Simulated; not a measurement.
# How long does CCSD(T) take for CH2BCl2?

CH2BCl2 has 6 atoms, and is taken here with a charge of +1 and with spin multiplicity 1. A run at the CCSD(T)/def2-TZVPP level (174 basis functions) needed 63 s, on 2 threads of an Arm Neoverse N1. Every run below took under five minutes.

Neighbour distances: C–Cl 1.61 Å, B–Cl 1.65 to 2.07 Å, Cl–H 1.42 Å, B–H 1.18 Å. Single points, run with an electronic-structure code. Settings: def2-TZVPP (174 functions). Each one ran with 2 threads of an Arm Neoverse N1.

| Method | Energy (hartree) | Correlation energy (hartree) | HOMO–LUMO gap (eV) | Wall time | Notes |
| --- | --- | --- | --- | --- | --- |
| PBE-D4 | −983.57066 | – | – | 3.0 s |  |
| r²SCAN-D4 | −983.92386 | – | – | 6.5 s |  |
| B3LYP-D4 | −984.06263 | – | – | 3.9 s |  |
| PBE0-D4 | −983.63474 | – | 3.22 | 4.3 s |  |
| ωB97M-V | −983.94159 | – | – | 13 s |  |
| CCSD(T) | −982.88778 | −0.71292 | – | 63 s | 12 frozen orbitals |

At the same numerical settings on the same kind of machine, r²SCAN-D4 took about 2.2 times as long as PBE-D4, ωB97M-V about 4.3 times and CCSD(T) about 21 times.

The CCSD(T) run was launched with `dft run in.yaml --threads 2 --pin off --events-out ev --progress --plain --max-ram 4352MiB`.

Each time is the wall time of a single run on a host shared with other jobs, which makes it rough. The times of the program are those of a development build of December 2026. Unless noted, its times include a search for a lower state from other starts. The results hold for the settings shown, and need not be converged.
